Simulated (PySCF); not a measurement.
# The cost of calculations on C6H9F

C6H9F (SMILES C=C=CC(C)(C)F) has 16 atoms, and is taken here as neutral and with spin multiplicity 1. An NMR calculation at the PBE0/pcSseg-1 level (164 basis functions) needed 38 s in PySCF, on 1 thread of an Arm Neoverse N1. Every run below took under a minute.

Neighbour distances: C–F 1.40 Å, C–C 1.31 to 1.52 Å, C–H 1.10 Å. NMR calculations, run with PySCF 2.14.0 (with in-house routines). Settings: pcSseg-1 (164 functions); density fitting. Each run used 1 thread of an Arm Neoverse N1.

| Method | Mean C shielding (ppm) | Mean H shielding (ppm) | HOMO–LUMO gap (eV) | Wall time | Notes |
| --- | --- | --- | --- | --- | --- |
| B97-2 | 92.9 | 28.69 | 7.43 | 35 s |  |
| PBE0 | 92.3 | 28.42 | 7.78 | 38 s | continuum solvent, methanol |

No ratio is drawn from the two times, since the runs differ in settings.

Times are wall-clock times, each measured once on a host shared with other jobs, which makes it rough. The results hold for the settings shown, and need not be converged.
